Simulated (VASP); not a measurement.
# What PBE and r²SCAN cost for LaTlCl4

The system is a crystal of composition LaTlCl4. A run at the r²SCAN level (6 atoms, 4×4×6 k mesh) finished in 12 min in VASP, with 1 MPI rank on an Intel Xeon.

Cell: 6 atoms, space group Cmmm, edges of 7.200, 7.200 and 4.463 Å, angles of 90°, 90° and 92.1°, 38.54 Å³ per atom. Single points with forces and stress, run with VASP 6.6.1. Settings: a 4×4×6 k mesh; no spin polarisation. Each one ran with 1 MPI rank on an Intel Xeon.
- PBE (plane waves to 500 eV with PAW (Cl, La, Tl_d)): 3.6 min; gap 3.66 eV, pressure −0.1 GPa, largest force 0.011 eV/Å
- r²SCAN (plane waves to 550 eV with PAW (Cl, La, Tl_d)): 12 min; gap 4.22 eV, pressure −0.5 GPa, largest force 0.032 eV/Å

No cost ratio is given, since the runs differ in settings. The time of r²SCAN includes a first step with PBE, which took 3.5 min.

Each step of the r²SCAN run was launched with `mpirun -np 1 vasp_std > vasp.out`.

Each time is the wall time of a single run on a shared host, where other jobs can slow it. Gaps are read on the k mesh, which can miss the band edges. Results belong to these settings; their convergence is not shown here.
